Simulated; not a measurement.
# What SVWN5 and PBE0 cost for WHO2F3

WHO2F3 has 7 atoms, and is taken here with a charge of −1 and with spin multiplicity 2. A run at the PBE0/def2-TZVPD level (252 basis functions) finished in 17 s, on 2 threads of an Arm Neoverse V1. Every run below took under a minute.

Neighbour distances: W–F 1.86 to 1.87 Å, W–O 1.67 to 1.86 Å, O–H 0.96 Å. Single point, computed with an electronic-structure code. Settings: def2-TZVPD (252 functions); unrestricted; no search from other starts; core potential. PBE0 took 17 s on 2 threads of an Arm Neoverse V1. Result: energy −517.73063 hartree.

Another geometry was used too. Neighbour distances: W–F 1.86 Å, W–O 1.67 to 1.86 Å, O–H 0.96 Å. Single point, run with an electronic-structure code. Settings: def2-SVPD (158 functions); unrestricted; core potential. SVWN5 took 8.5 s on 4 threads of an Intel Xeon at 2.5 GHz. Result: energy −514.62348 hartree.

The PBE0/def2-TZVPD run was launched with `dft run input.yaml --threads 2 --pin off --max-ram 5220MiB --events-out events.jsonl --progress --plain --runs-dir runs`.

Times are wall-clock times, each measured once on a host shared with other jobs, which makes it rough. The times of the program are those of a development build of December 2026. Unless noted, its times include a search for a lower state from other starts. The results hold for the settings shown, and need not be converged.
